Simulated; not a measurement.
# What PBE and PBE0 cost for C6H5BCl2

C6H5BCl2 has 14 atoms, and is taken here as neutral and with spin multiplicity 3, which need not be its ground state. A run at the PBE0-D4/def2-TZVP level (321 basis functions) finished in 25 s, on one NVIDIA H100 GPU and 2 threads of an AMD EPYC 7R13 (Zen 3). Every run below took under a minute.

Neighbour distances: B–Cl 1.77 Å, C–C 1.40 to 1.42 Å, B–C 1.55 Å, C–H 1.10 Å. Single points, computed with an electronic-structure code. Settings: def2-TZVP (321 functions); unrestricted; no search from other starts. Hardware for each run: one NVIDIA H100 GPU and 2 threads of an AMD EPYC 7R13 (Zen 3).

| Method | Energy (hartree) | Wall time | Notes |
| --- | --- | --- | --- |
| PBE-D4 | −1176.28129 | 13 s | started from an earlier run |
| r²SCAN-D4 | −1176.77895 | 13 s | started from an earlier run |
| PBE0-D4 | −1176.37847 | 25 s |  |

No ratio to PBE-D4 is drawn for r²SCAN-D4 or PBE0-D4, because of different settings or a start from an earlier run.

The PBE0-D4 run was launched with `dft run in.yaml --threads 2 --pin off --events-out ev --progress --plain --max-ram 32768MiB --backend cuda --devices 0, --max-vram 18GiB`.

Times are wall-clock times, each measured once on a host shared with other jobs, which makes it rough. Other jobs may have used the GPU too. The program was a development build of December 2026, and later builds may differ in speed. The results hold for the settings shown, and need not be converged.
